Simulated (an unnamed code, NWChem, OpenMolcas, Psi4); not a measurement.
# CH2AlN at 17 levels of theory: results, times and hardware

CH2AlN has 5 atoms, and is taken here with a charge of +1 and with spin multiplicity 2. A run at the CCSD(T)/aug-cc-pVDZ level (91 basis functions) finished in Psi4, on 1 thread of an Intel Xeon at 2.5 GHz (Skylake/Cascade Lake).

Neighbour distances: Al–C 1.94 Å, C–N 1.15 Å, Al–H 1.57 Å. Single points, computed with the unnamed code. Settings: unrestricted.

| Method | Basis | Energy (hartree) | Correlation energy (hartree) | Wall time | Hardware | Notes |
| --- | --- | --- | --- | --- | --- | --- |
| PBE | aug-cc-pVDZ (91 functions) | −335.80566 | – | 15 s | 1 thread, Arm Neoverse V2 |  |
| revPBE | aug-cc-pVDZ (91 functions) | −335.98755 | – | 15 s | 1 thread, Arm Neoverse V2 |  |
| r²SCAN | aug-cc-pVDZ (91 functions) | −335.97268 | – | 27 s | 1 thread, Arm Neoverse V2 |  |
| HF | aug-cc-pVDZ (91 functions) | −335.00057 | – | 13 s | 1 thread, Arm Neoverse V2 |  |
| B3LYP | aug-cc-pVDZ (91 functions) | −336.07610 | – | 13 s | 1 thread, Arm Neoverse V2 |  |
| PBE0 | aug-cc-pVDZ (91 functions) | −335.81881 | – | 12 s | 1 thread, Arm Neoverse V2 |  |
| ωB97M-V | aug-cc-pVDZ (91 functions) | −335.99307 | – | 78 s | 1 thread, Arm Neoverse V2 |  |
| PBE-QIDH | aug-cc-pVDZ (91 functions) | −335.67438 | – | 29 s | 1 thread, Arm Neoverse V2 | 7 frozen orbitals |
| MP2 | aug-cc-pVDZ (91 functions) | −335.28383 | −0.28326 | 12 s | 1 thread, Arm Neoverse V2 | 7 frozen orbitals |
| RPA@PBE | aug-cc-pVDZ (91 functions) | −335.53772 | −0.58708 | 24 s | 1 thread, Arm Neoverse V2 | 7 frozen orbitals |
| CCSD(T) | STO-3G (21 functions) | −331.18500 | −0.18996 | 0.70 s | 1 thread, Arm Neoverse V1 | 7 frozen orbitals |
| CCSDT | STO-3G (21 functions) | −331.18640 | −0.19136 | 1.9 s | 1 thread, Arm Neoverse V1 | 7 frozen orbitals |
| CCSDT(Q) | STO-3G (21 functions) | −331.18793 | −0.19288 | 2.2 s | 1 thread, Arm Neoverse V1 | 7 frozen orbitals |
| CCSDTQ | STO-3G (21 functions) | −331.18829 | −0.19324 | 72 s | 1 thread, Arm Neoverse V1 | 7 frozen orbitals |
| full CI | STO-3G (21 functions) | −331.18856 | – | 3.5 min | 1 thread, Arm Neoverse V1 | 7 frozen orbitals |

No ratio to PBE/aug-cc-pVDZ is drawn for the higher levels, because of different hardware or settings or searches for a lower state. ⟨S²⟩ of the unrestricted determinant reaches 1.07, against 0.75 for a pure spin state. CCSDTQ/STO-3G lies 3.29 millihartree below CCSD(T)/STO-3G. The T1 diagnostic reaches 0.077, so coupled cluster is less dependable here than usual.

The geometry is the same as above. Single points, run with Psi4 1.11. Settings: aug-cc-pVDZ (91 functions); unrestricted.

| Method | Energy (hartree) | Correlation energy (hartree) | Hardware | Notes |
| --- | --- | --- | --- | --- |
| PBE | −335.80566 | – | 1 thread, Intel Xeon at 2.5 GHz (Skylake/Cascade Lake) | also forces |
| r²SCAN | −335.97264 | – | 1 thread, AMD EPYC 7R43 (Zen 3) |  |
| HF | −334.98573 | – | 1 thread, Intel Xeon at 2.5 GHz (Skylake/Cascade Lake) | also forces |
| ωB97M-V | −335.99307 | – | 1 thread, Intel Xeon at 2.5 GHz (Skylake/Cascade Lake) |  |
| DSD-PBEP86 | −335.56232 | – | 1 thread, Intel Xeon at 2.5 GHz (Skylake/Cascade Lake) | 7 frozen orbitals; density fitting for correlation |
| MP2 | −335.30673 | −0.32100 | 1 thread, Intel Xeon at 2.5 GHz (Skylake/Cascade Lake) | 7 frozen orbitals |
| MP3 | −335.32037 | −0.33464 | 1 thread, Intel Xeon at 2.5 GHz (Skylake/Cascade Lake) | 7 frozen orbitals |
| CCSD(T) | −335.35716 | −0.37143 | 1 thread, Intel Xeon at 2.5 GHz (Skylake/Cascade Lake) | 7 frozen orbitals |

No ratio to PBE is drawn for the higher levels, since the runs differ in hardware or settings. ⟨S²⟩ of the unrestricted determinant reaches 0.97, against 0.75 for a pure spin state. MP2 gives 86 % of the correlation energy of CCSD(T). The T1 diagnostic reaches 0.063, so coupled cluster is less dependable here than usual. A busy host probably lengthened the runs of MP2 and CCSD(T).

The geometry is the same as above. Single points, computed with OpenMolcas 26.06. Settings: aug-cc-pVDZ (91 functions). Hardware for each run: 1 thread of an Intel Xeon Platinum 8259CL (Cascade Lake).

| Method | Energy (hartree) | Notes |
| --- | --- | --- |
| PBE | −335.78347 | unrestricted |
| r²SCAN | −335.97268 | unrestricted |
| HF | −334.98573 | unrestricted |
| PBE0 | −335.81881 | unrestricted |
| CCSD(T) | −335.35705 | 7 frozen orbitals; restricted open-shell |

⟨S²⟩ of the unrestricted determinant reaches 0.97, against 0.75 for a pure spin state.

The geometry is the same as above. Single points, computed with NWChem 7.3.0. Settings: aug-cc-pVDZ (91 functions); unrestricted. Each run used 1 thread of an Intel Xeon Platinum 8488C (Sapphire Rapids).

| Method | Energy (hartree) | Correlation energy (hartree) | Notes |
| --- | --- | --- | --- |
| PBE | −335.78347 | – |  |
| HF | −335.00057 | – |  |
| B3LYP | −336.04662 | – |  |
| MP2 | −335.28383 | −0.28326 | 7 frozen orbitals |

With matching settings and hardware, B3LYP took about as long as PBE. No ratio to PBE is drawn for MP2, since the runs differ in settings.

The CCSD(T)/aug-cc-pVDZ (Psi4) run was launched with `python run_ase.py`.

Each time is the wall time of a single run on a shared host, where other jobs can slow it. The times of the unnamed code are those of a development build of December 2026. Unless noted, its times include a search for a lower state from other starts. Results belong to these settings; their convergence is not shown here.
